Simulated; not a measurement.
# Timings for P2S: PBE, CCSD(T) and more

P2S has 3 atoms, and is taken here with a charge of +1 and with spin multiplicity 2. A run at the CCSD(T)/def2-TZVPP level (126 basis functions) needed 5.5 s, on 4 threads of an Arm Neoverse V1, building on an earlier run. Every run below took under ten seconds.

Neighbour distances: P–S 2.16 Å, P–P 1.98 Å. Single points, run with an electronic-structure code. Settings: unrestricted. Each run used 4 threads of an Arm Neoverse V1.
- PBE-D4 (def2-TZVP, 111 functions; no search from other starts; started from an earlier run): 0.90 s; energy −1080.15695 hartree
- r²SCAN-D4 (def2-TZVP, 111 functions; no search from other starts; started from an earlier run): 2.6 s; energy −1080.54631 hartree
- PBE0-D4 (def2-TZVP, 111 functions): 1.8 s; energy −1080.23151 hartree
- CCSD(T) (def2-TZVPP, 126 functions; 15 frozen orbitals; no search from other starts; started from an earlier run): 5.5 s; energy −1079.23098 hartree, correlation energy −0.47742 hartree

No ratio to PBE-D4/def2-TZVP is drawn for r²SCAN-D4/def2-TZVP, PBE0-D4/def2-TZVP or CCSD(T)/def2-TZVPP, because of different settings or a start from an earlier run.

The CCSD(T)/def2-TZVPP run was launched with `dft run in.yaml --threads 4 --pin off --events-out ev --progress --plain --max-ram 3916MiB`.

Each time is the wall time of a single run on a shared host, where other jobs can slow it. The program was a development build of December 2026, and later builds may differ in speed. Unless noted, its times include a search for a lower state from other starts. Results belong to these settings; their convergence is not shown here.
